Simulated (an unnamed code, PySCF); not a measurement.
# The cost of calculations on SiF3

SiF3 has 4 atoms, and is taken here with a charge of +1 and with spin multiplicity 1. A run at the full CI/STO-3G level (24 basis functions) finished in 14 s in the unnamed code, on 1 thread of an Arm Neoverse V1.

Neighbour distances: Si–F 1.58 Å. Single points, computed with the unnamed code. Settings: cc-pVDZ (60 functions).

| Method | Energy (hartree) | Correlation energy (hartree) | HOMO–LUMO gap (eV) | Wall time | Hardware | Notes |
| --- | --- | --- | --- | --- | --- | --- |
| PBE | −588.32325 | – | 3.45 | 0.57 s | 1 thread, AMD EPYC 7R13 (Zen 3) |  |
| r²SCAN | −588.60065 | – | – | 1.7 s | 1 thread, AMD EPYC 7R13 (Zen 3) | also forces |
| HF | −586.98087 | – | – | 0.48 s | 1 thread, AMD EPYC 7R13 (Zen 3) | unrestricted |
| B3LYP | −588.75789 | – | – | 0.94 s | 1 thread, AMD EPYC 7R13 (Zen 3) |  |
| PBE0 | −588.33634 | – | 6.39 | 1.1 s | 1 thread, AMD EPYC 7R13 (Zen 3) | also forces |
| r²SCANh | −588.57890 | – | – | 1.6 s | 1 thread, AMD EPYC 7R13 (Zen 3) |  |
| B2PLYP | −588.41706 | – | – | 1.4 s | 1 thread, AMD EPYC 7R13 (Zen 3) | 8 frozen orbitals |
| RPA@PBE | −587.88292 | −0.95540 | – | 1.5 s | 1 thread, AMD EPYC 7R13 (Zen 3) | 8 frozen orbitals |
| CCSD(T) | −587.64985 | −0.66898 | – | 4.7 s | 1 thread, AMD EPYC 7R13 (Zen 3) | 8 frozen orbitals; also forces |
| BCCD(T) | −587.65035 | −0.66947 | – | 1.2 s | 1 thread, AMD EPYC 7R13 (Zen 3) | 8 frozen orbitals |
| CCSDT(Q) | −587.65251 | −0.67162 | – | 4.9 s | 1 × NVIDIA H100 + 2 threads, AMD EPYC 7R13 (Zen 3) | 8 frozen orbitals |

At the same numerical settings on the same kind of machine, B2PLYP took about 0.85 times as long as r²SCANh, RPA@PBE about as long and BCCD(T) about 0.76 times. A ratio under one can come from fewer iterations or a quieter host. No ratio to r²SCANh is drawn for CCSD(T) or CCSDT(Q), since the runs differ in hardware or settings. CCSDT(Q) lies 2.66 millihartree below CCSD(T).

Another geometry was used too. Neighbour distances: Si–F 1.59 Å. Single points, run with PySCF 2.14.0. Settings: STO-3G (24 functions).

| Method | Energy (hartree) | Correlation energy (hartree) | HOMO–LUMO gap (eV) | Notes |
| --- | --- | --- | --- | --- |
| PBE | −580.65233 | – | 2.36 |  |
| r²SCAN | −580.99745 | – | 2.82 |  |
| B3LYP | −581.05565 | – | 4.72 |  |
| B2PLYP | −580.62837 | – | – | 8 frozen orbitals |
| MP2 | −579.59477 | −0.12321 | – | 8 frozen orbitals |
| CISD | −579.61024 | −0.13868 | – | 8 frozen orbitals |
| CCSD(T) | −579.63044 | −0.15888 | – | 8 frozen orbitals |
| CCSDT | −579.63230 | −0.16074 | – | 8 frozen orbitals |

CCSDT lies 1.86 millihartree below CCSD(T).

Neighbour distances: Si–F 1.58 Å. Single point, computed with the unnamed code. Settings: STO-3G (24 functions); unrestricted. full CI (8 frozen orbitals) took 14 s on 1 thread of an Arm Neoverse V1. Result: energy −579.64109 hartree.

The full CI/STO-3G run was launched with `dft run input.yaml --threads 1 --pin off --max-ram 3480MiB --events-out events.jsonl --progress --plain --runs-dir runs`.

Times are wall-clock times, each measured once on a host shared with other jobs, which makes it rough. Other jobs may have used the GPU too. The unnamed code was a development build of December 2026, and later builds may differ in speed. Unless noted, its times include a search for a lower state from other starts. The results hold for the settings shown, and need not be converged.
